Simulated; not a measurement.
# In32As33 at 2 levels of theory: results, times and hardware

The system is a supercell of composition In32As33 with a charge of +1 per cell. A run at the HSE06 level (65 atoms, 1×1×1 shifted k mesh) finished in 83 s, on one NVIDIA GB300 GPU and 8 threads of an Arm Neoverse V2. Every run below took under five minutes.

Cell: 65 atoms, edges of 12.175 Å, angles of 90°, 27.76 Å³ per atom. Single point with forces, populations and analysis of states, run with an electronic-structure code. Settings: plane waves to 420 eV with PAW; a 1×1×1 shifted k mesh; no spin polarisation; symmetry off. HSE06 took 83 s on one NVIDIA GB300 GPU and 8 threads of an Arm Neoverse V2. Result: largest force 0.139 eV/Å.

At one k point in this cell, the results of HSE06 may be off.

Starting cell: 65 atoms, edges of 12.175 Å, angles of 90°, 27.76 Å³ per atom. Its atoms' positions may differ from those above. Relaxation of the atoms, run with an electronic-structure code. Further output: populations. Settings: plane waves to 420 eV with PAW; a 1×1×1 shifted k mesh; no spin polarisation; symmetry off. PBEsol took 22 s on one NVIDIA GB300 GPU and 8 threads of an Arm Neoverse V2. Result: gap 0.93 eV.

The HSE06 run was launched with `dft run in.yaml --threads 8 --pin off --max-ram 118750MiB --runs-dir r --events-out ev --progress --plain --backend cuda --devices 0,`.

Each time is the wall time of a single run on a host shared with other jobs, which makes it rough. Other jobs may have used the GPU too. The times of the program are those of a development build of December 2026. Gaps lie between the cell's highest filled and lowest empty level on the k mesh. Results belong to these settings; their convergence is not shown here.
